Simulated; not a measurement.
The cost of calculations on C2H8OSi2

C2H8OSi2 (SMILES [SiH3]C[SiH]1CO1) has 13 atoms, and is taken here as neutral and with spin multiplicity 1. A run at the CCSD(T)/def2-TZVPP level (289 basis functions) took 4.2 min, on 4 threads of an Arm Neoverse V1.

Neighbour distances include: Si–O 1.66 Å, Si–C 1.80 to 1.88 Å, C–O 1.48 Å, Si–H 1.48 to 1.49 Å. Single points, run with an electronic-structure code. Each one ran with 4 threads of an Arm Neoverse V1.

Method     Basis                       Energy (hartree)  Correlation energy (hartree)  HOMO–LUMO gap (eV)  Dipole (D)  Wall time  Notes
PBE-D4     def2-TZVPP (289 functions)  −734.82109        –                             5.11                1.59        3.3 s      also forces
r²SCAN-D4  def2-TZVPP (289 functions)  −735.17136        –                             5.63                1.67        6.5 s      also forces
B3LYP-D4   def2-TZVPP (289 functions)  −735.37274        –                             6.78                1.82        6.5 s      also forces
PBE0-D4    def2-TZVPP (289 functions)  −734.89087        –                             7.21                –           4.1 s
ωB97X-V    def2-TZVPP (289 functions)  −735.17016        –                             11.59               –           11 s
B2PLYP     def2-TZVPP (289 functions)  −734.93920        –                             –                   –           7.5 s      13 frozen orbitals
MP2        def2-QZVPP (551 functions)  −734.10533        −0.88519                      –                   –           32 s       13 frozen orbitals
CCSD(T)    def2-TZVPP (289 functions)  −734.10840        −0.91407                      –                   –           4.2 min    13 frozen orbitals

At the same numerical settings on the same kind of machine, r²SCAN-D4/def2-TZVPP took about 2.0 times as long as PBE-D4/def2-TZVPP, and B3LYP-D4/def2-TZVPP about 2.0 times. No ratio to PBE-D4/def2-TZVPP is drawn for the other higher levels, since the runs differ in settings.

The CCSD(T)/def2-TZVPP run was launched with:
    dft run in.yaml --threads 4 --pin off --events-out ev --progress --plain --max-ram 10444MiB

Times are wall-clock times, each measured once on a shared host, where other jobs can slow it. The program was a development build of December 2026, and later builds may differ in speed. Unless noted, its times include a search for a lower state from other starts. The results hold for the settings shown, and need not be converged.
